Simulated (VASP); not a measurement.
# The cost of calculations on NbN

The system is a crystal of composition NbN. A run at the HSE06 level (4 atoms, 5×5×3 k mesh) finished in 23 min in VASP, with 1 MPI rank on an AMD EPYC 7R13 (Zen 3).

Cell: 4 atoms, space group P6_3/mmc, edges of 2.967, 2.967 and 5.538 Å, angles of 90°, 90° and 120°, 10.56 Å³ per atom. Single points with forces, stress and populations, run with VASP 6.6.1. Settings: spin-polarised.

| Method | Basis | k mesh | Gap (eV) | Pressure (GPa) | Wall time | Hardware | Notes |
| --- | --- | --- | --- | --- | --- | --- | --- |
| PBEsol+U | PAW (N, Nb_sv), 520 eV | 9×9×4 | none | 1.1 | 5.6 min | 1 MPI rank, AMD EPYC 7R13 (Zen 3) | U = 2 eV on Nb |
| r²SCAN+U | PAW (N, Nb_sv), 660 eV | 7×7×4 | none | 11.3 | 4.5 min | 1 MPI rank, AMD EPYC 9R14 (Zen 4) | U = 3 eV on Nb |
| HSE06 | PAW (N, Nb_sv), 450 eV | 5×5×3 | none | – | 23 min | 1 MPI rank, AMD EPYC 7R13 (Zen 3) | PRECFOCK = Fast |

No ratio to PBEsol+U is drawn for r²SCAN+U or HSE06, since the runs differ in hardware or settings. The times of r²SCAN+U and HSE06 include a first step with PBE, which took 58 s and 41 s.

Each step of the HSE06 run was launched with `mpirun -np 1 vasp_std > vasp.out`.

Each time is the wall time of a single run on a shared host, where other jobs can slow it. The 5×5×3 mesh is coarse, and a denser one would cost more. Results belong to these settings; their convergence is not shown here.
